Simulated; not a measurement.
# How long does PBE0 take for ZrB12?

ZrB12 has 13 atoms, and is taken here as neutral and with spin multiplicity 1. A run at the PBE0-D4/def2-TZVP level (412 basis functions) took 26 s, on 4 threads of an Arm Neoverse V1, building on an earlier run. Every run below took under a minute.

Neighbour distances: Zr–B 2.37 to 2.78 Å, B–B 1.55 to 2.02 Å. Single points, computed with an electronic-structure code. Settings: def2-TZVP (412 functions); no search from other starts; core potential; started from an earlier run. Hardware for each run: 4 threads of an Arm Neoverse V1.
- PBE-D4 (also forces): 15 s; energy −344.70548 hartree, HOMO–LUMO gap 0.98 eV, dipole 3.60 D
- r²SCAN-D4: 24 s; energy −344.96337 hartree, HOMO–LUMO gap 1.18 eV
- PBE0-D4: 26 s; energy −344.71016 hartree, HOMO–LUMO gap 2.46 eV

No ratio to PBE-D4 is drawn for r²SCAN-D4 or PBE0-D4, since the runs differ in settings.

The PBE0-D4 run was launched with `dft run in.yaml --threads 4 --pin off --events-out ev --progress --plain --max-ram 6963MiB`.

Times are wall-clock times, each measured once on a host shared with other jobs, which makes it rough. The program was a development build of December 2026, and later builds may differ in speed. Results belong to these settings; their convergence is not shown here.
